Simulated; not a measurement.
# What PBE and r²SCAN cost for HoOBr

The system is a crystal of composition HoOBr. A run at the r²SCAN level (6 atoms, 4×4×4 k mesh) finished in 44 s, on 8 threads of an Arm Neoverse N1. Every run below took under a minute.

Cell: 6 atoms, space group R-3m, edges of 10.123 Å, angles of 21.8°, 20.85 Å³ per atom. Single points with forces, stress, DOS, populations and fields on a grid, computed with an electronic-structure code. Settings: a 4×4×4 k mesh; no spin polarisation. Each run used 8 threads of an Arm Neoverse N1.

| Method | Basis | Gap (eV) | Pressure (GPa) | Largest force (eV/Å) | Wall time |
| --- | --- | --- | --- | --- | --- |
| PBE | PAW, 420 eV | none | 0.2 | 0.303 | 4.0 s |
| r²SCAN | PAW, 500 eV | none | −0.9 | 0.185 | 44 s |

No cost ratio is given, since the runs differ in settings.

The r²SCAN run was launched with `dft run input.yaml --threads 8 --pin off --max-ram 12288MiB --backend cpu --events-out ev --progress --plain --runs-dir out`.

Times are wall-clock times, each measured once on a shared host, where other jobs can slow it. The times of the program are those of a development build of December 2026. The 4×4×4 mesh is coarse, and a denser one would cost more. The results hold for the settings shown, and need not be converged.
